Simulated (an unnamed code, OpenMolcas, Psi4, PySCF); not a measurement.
# C3H7N at 15 levels of theory: results, times and hardware

C3H7N (SMILES C1CNC1) has 11 atoms, and is taken here as neutral and with spin multiplicity 3, which need not be its ground state. A run at the CCSD(T)/cc-pVDZ level (91 basis functions) took 1.8 min in the unnamed code, on 1 thread of an Arm Neoverse V1.

Neighbour distances: C–N 1.47 Å, C–C 1.54 Å, N–H 1.01 Å, C–H 1.09 to 1.10 Å. Single points, run with the unnamed code. Settings: cc-pVDZ (91 functions); unrestricted. Hardware for each run: 1 thread of an Arm Neoverse V1.

| Method | Energy (hartree) | Correlation energy (hartree) | Wall time | Notes |
| --- | --- | --- | --- | --- |
| PBE | −172.79076 | – | 16 s |  |
| SVWN5 | −171.45340 | – | 9.0 s |  |
| r²SCAN | −172.91374 | – | 26 s |  |
| HF | −171.86535 | – | 4.5 s |  |
| HSE06 | −172.80010 | – | 23 s |  |
| PBE0 | −172.80973 | – | 23 s |  |
| ωB97M-V | −172.90972 | – | 2.9 min |  |
| PBE-QIDH | −172.72889 | – | 21 s | 4 frozen orbitals |
| MP2 | −172.43036 | −0.56501 | 4.5 s | 4 frozen orbitals |
| RPA@PBE0 | −172.70639 | −0.86967 | 36 s | 4 frozen orbitals |
| CCSD(T) | −172.50590 | −0.64054 | 1.8 min | 4 frozen orbitals |

No ratio to PBE is drawn for the higher levels, because of different settings or searches for a lower state. MP2 gives 88 % of the correlation energy of CCSD(T).

The geometry is the same as above. Single points, computed with Psi4 1.11. Settings: cc-pVDZ (91 functions); unrestricted.

| Method | Energy (hartree) | Correlation energy (hartree) | Dipole (D) | Hardware | Notes |
| --- | --- | --- | --- | --- | --- |
| PBE | −172.79076 | – | 2.75 | 1 thread, AMD EPYC 7R43 (Zen 3) | also forces |
| r²SCAN | −172.91375 | – | 3.08 | 1 thread, AMD EPYC 7R43 (Zen 3) | also forces |
| HF | −171.86535 | – | 4.57 | 1 thread, Intel Xeon 6975P-C (Granite Rapids) | also forces |
| ωB97M-V | −172.90972 | – | 3.25 | 1 thread, Intel Xeon 6975P-C (Granite Rapids) |  |
| DSD-PBEP86 | −172.62227 | – | – | 1 thread, Intel Xeon Platinum 8259CL (Cascade Lake) | 4 frozen orbitals; density fitting for correlation |
| MP2 | −172.43036 | −0.56501 | – | 1 thread, Intel Xeon 6975P-C (Granite Rapids) | 4 frozen orbitals |
| MP3 | −172.47342 | −0.60807 | – | 1 thread, Intel Xeon Platinum 8259CL (Cascade Lake) | 4 frozen orbitals |
| CCSD | −172.48507 | −0.61972 | – | 1 thread, Intel Xeon 6975P-C (Granite Rapids) | 4 frozen orbitals |

MP2 gives 91 % of the correlation energy of CCSD.

The geometry is the same as above. Single points, run with PySCF 2.14.0. Settings: cc-pVDZ (91 functions); unrestricted.

| Method | Energy (hartree) | Correlation energy (hartree) | Dipole (D) | Hardware | Notes |
| --- | --- | --- | --- | --- | --- |
| PBE | −172.79076 | – | 2.75 | 1 thread, Arm Neoverse V2 |  |
| r²SCAN | −172.91374 | – | 3.08 | 1 thread, Arm Neoverse V2 |  |
| ωB97M-V | −172.90972 | – | 3.25 | 1 thread, Intel Xeon Platinum 8488C (Sapphire Rapids) |  |
| B2PLYP | −172.80714 | – | – | 1 thread, Intel Xeon Platinum 8488C (Sapphire Rapids) | 4 frozen orbitals |
| CCSD(T) | −172.50590 | −0.64054 | – | 1 thread, Arm Neoverse V2 | 4 frozen orbitals |

The geometry is the same as above. Single points, computed with OpenMolcas 26.06. Settings: cc-pVDZ (91 functions); unrestricted. Hardware for each run: 1 thread of an Arm Neoverse V1.

| Method | Energy (hartree) | Dipole (D) |
| --- | --- | --- |
| PBE | −172.79076 | 2.75 |
| r²SCAN | −172.91374 | 3.08 |
| HF | −171.86535 | 4.57 |
| PBE0 | −172.80973 | 3.12 |

The CCSD(T) (unnamed code) run was launched with `dft run run.yaml --threads 1 --pin off --max-ram 3480MiB --events-out events.jsonl --progress --plain --runs-dir runs`.

Times are wall-clock times, each measured once on a shared host, where other jobs can slow it. The times of the unnamed code are those of a development build of December 2026. Unless noted, its times include a search for a lower state from other starts. The results hold for the settings shown, and need not be converged.
